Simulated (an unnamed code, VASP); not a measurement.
# What PBEsol and r²SCAN cost for OsGa

The system is a crystal of composition OsGa. A run at the r²SCAN+U level (2 atoms, 11×11×11 k mesh) needed 1.9 min in VASP, with 1 MPI rank on an AMD EPYC 7R13 (Zen 3).

Cell: 2 atoms, space group Pm-3m, edges of 3.012 Å, angles of 90°, 13.67 Å³ per atom. Single points, run with VASP 6.6.1. Settings: no spin polarisation. Each one ran with 1 MPI rank on an AMD EPYC 7R13 (Zen 3).

| Method | Basis | k mesh | Gap (eV) | Pressure (GPa) | Wall time | Notes |
| --- | --- | --- | --- | --- | --- | --- |
| PBEsol | PAW (Ga_d, Os), 600 eV | 8×8×8 | none | 0.7 | 15 s |  |
| r²SCAN+U | PAW (Ga_d, Os), 660 eV | 11×11×11 | none | −0.8 | 1.9 min | U = 2.33 eV on Os |

No cost ratio is given, since the runs differ in settings. The time of r²SCAN+U includes a first step with PBE, which took 20 s. A busy host probably lengthened the run of PBEsol.

Starting cell: 2 atoms, space group Pm-3m, edges of 2.981 Å, angles of 90°, 13.25 Å³ per atom. Relaxation of cell and atoms, run with the unnamed code. Further output: DOS, Bader charges, populations and fields on a grid. Settings: plane waves to 500 eV with PAW; an 11×11×11 k mesh; no spin polarisation; started from an earlier run; r²SCAN+U (U = 2.33 eV on Os) on 2 threads of an Arm Neoverse V1. Result: relaxed volume 13.68 Å³/atom, no gap.

Each step of the r²SCAN+U (VASP) run was launched with `mpirun -np 1 vasp_std > vasp.out`.

Each time is the wall time of a single run on a shared host, where other jobs can slow it. The results hold for the settings shown, and need not be converged.
